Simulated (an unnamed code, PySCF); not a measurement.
AlBr2F: results and run times by method

AlBr2F (SMILES [F][Al]([Br])[Br]) has 4 atoms, and is taken here as neutral and with spin multiplicity 1. A run at the CCSD(T)/def2-TZVPP level (169 basis functions) took 31 s in the unnamed code, on 4 threads of an Intel Xeon Platinum 8259CL (Cascade Lake).

Neighbour distances: Al–Br 2.22 Å, Al–F 1.63 Å. Single points, run with the unnamed code. Hardware for each run: 4 threads of an Intel Xeon Platinum 8259CL (Cascade Lake).

Method     Basis                       Energy (hartree)  Correlation energy (hartree)  HOMO–LUMO gap (eV)  Dipole (D)  Wall time  Notes
LDA        def2-TZVPP (169 functions)  −5482.05790       –                             5.13                –           1.1 s
revPBE-D4  def2-TZVPP (169 functions)  −5490.32631       –                             5.37                –           1.6 s
B97M-V     def2-TZVPP (169 functions)  −5489.83446       –                             5.98                –           4.2 s
r²SCAN-D4  def2-TZVPP (169 functions)  −5490.76264       –                             6.05                0.58        3.6 s      also forces
HSE06-D4   def2-TZVPP (169 functions)  −5490.05299       –                             6.65                –           2.4 s
LC-ωPBE    def2-TZVPP (169 functions)  −5490.00437       –                             12.32               –           2.0 s
PBE0-D4    def2-TZVPP (169 functions)  −5490.05391       –                             7.42                –           2.5 s
PBE-QIDH   def2-TZVPP (169 functions)  −5489.33813       –                             –                   –           3.3 s      24 frozen orbitals
MP2        def2-QZVPP (305 functions)  −5488.11391       −1.52985                      –                   –           10 s       24 frozen orbitals
RPA@PBE    def2-TZVPP (169 functions)  −5487.69775       −1.27970                      –                   –           2.3 s      24 frozen orbitals
CCSD(T)    def2-TZVPP (169 functions)  −5487.37372       −0.90052                      –                   –           31 s       24 frozen orbitals

With matching settings and hardware, PBE-QIDH/def2-TZVPP took about 3.0 times as long as LDA/def2-TZVPP, RPA@PBE/def2-TZVPP about 2.1 times and CCSD(T)/def2-TZVPP about 28 times. No ratio to LDA/def2-TZVPP is drawn for r²SCAN-D4/def2-TZVPP or MP2/def2-QZVPP, since the runs differ in settings.

Neighbour distances: Al–Br 2.22 Å, Al–F 1.63 Å. Single points, computed with PySCF 2.14.0. Settings: def2-TZVPP (169 functions); density fitting. Each one ran with 2 threads of an Intel Xeon 6975P-C (Granite Rapids).

Method     Energy (hartree)  Correlation energy (hartree)  HOMO–LUMO gap (eV)  Dipole (D)  Notes
PBE-D4     −5489.85210       –                             5.27                0.63
r²SCAN-D4  −5490.76240       –                             6.04                0.57
ωB97M-V    −5490.53521       –                             11.33               0.56
PBE-QIDH   −5489.25566       –                             –                   –           34 frozen orbitals
MP2        −5487.10706       −0.63401                      –                   –           34 frozen orbitals
CCSD(T)    −5487.15993       −0.68688                      –                   –           34 frozen orbitals

MP2 gives 92 % of the correlation energy of CCSD(T).

The CCSD(T)/def2-TZVPP (unnamed code) run was launched with:
    dft run in.yaml --threads 4 --pin off --events-out ev --progress --plain --max-ram 10444MiB

Each time is the wall time of a single run on a host shared with other jobs, which makes it rough. The times of the unnamed code are those of a development build of December 2026. Unless noted, its times include a search for a lower state from other starts. Results belong to these settings; their convergence is not shown here.
